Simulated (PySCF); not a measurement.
# C2H9PSSi2 at 2 levels of theory: results, times and hardware

C2H9PSSi2 (SMILES CC(=S)[SiH2]P[SiH3]) has 15 atoms, and is taken here as neutral and with spin multiplicity 1. An NMR calculation at the PBE0/pcSseg-1 level (175 basis functions) finished in 22 s in PySCF, on 1 thread of an Arm Neoverse V1.

Neighbour distances include: Si–P 2.24 to 2.27 Å, C–S 1.63 Å, Si–C 1.91 Å, C–C 1.49 Å. NMR calculations, computed with PySCF 2.14.0 (with in-house routines). Settings: density fitting. Hardware for each run: 1 thread of an Arm Neoverse V1.
- CAM-B3LYP (pcSseg-2, 370 functions): 2.2 min; mean C shielding −12.5 ppm, mean H shielding 27.61 ppm, HOMO–LUMO gap 6.40 eV
- PBE0 (pcSseg-1, 175 functions; continuum solvent, dichloromethane): 22 s; mean C shielding −4.1 ppm, mean H shielding 27.38 ppm, HOMO–LUMO gap 4.06 eV

No cost ratio is given, since the runs differ in settings.

Times are wall-clock times, each measured once on a shared host, where other jobs can slow it. Results belong to these settings; their convergence is not shown here.
